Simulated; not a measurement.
CBLiN: results and run times by method

CBLiN (SMILES [Li-]1[B]2[N][C+]12) has 4 atoms, and is taken here as neutral and with spin multiplicity 2. A run at the CCSD(T)/def2-TZVPP level (112 basis functions) needed 16 s, on 2 threads of an Arm Neoverse V1. Every run below took under a minute.

Neighbour distances include: C–N 1.26 Å, B–N 1.41 Å, B–C 1.66 Å, Li–C 2.04 Å. Single points, run with an electronic-structure code. Settings: unrestricted. Hardware for each run: 2 threads of an Arm Neoverse V1.

Method     Basis                    Energy (hartree)  Wall time  Notes
r²SCAN-D4  def2-SVP (51 functions)  −124.94051        1.4 s      no search from other starts
HF         STO-3G (20 functions)    −122.71981        0.12 s

No cost ratio is given, since the runs differ in settings.

Another geometry was used too. Neighbour distances include: C–N 1.26 Å, B–N 1.44 Å, B–C 1.65 Å, Li–C 2.02 Å. Single point, computed with an electronic-structure code. Settings: def2-TZVPP (112 functions); unrestricted. CCSD(T) (3 frozen orbitals) took 16 s on 2 threads of an Arm Neoverse V1. Result: energy −124.87962 hartree, correlation energy −0.48358 hartree.

The CCSD(T)/def2-TZVPP run was launched with:
    dft run input.yaml --threads 2 --pin off --max-ram 4350MiB --events-out events.jsonl --progress --plain --runs-dir runs

Each time is the wall time of a single run on a shared host, where other jobs can slow it. The program was a development build of December 2026, and later builds may differ in speed. Unless noted, its times include a search for a lower state from other starts. The results hold for the settings shown, and need not be converged.
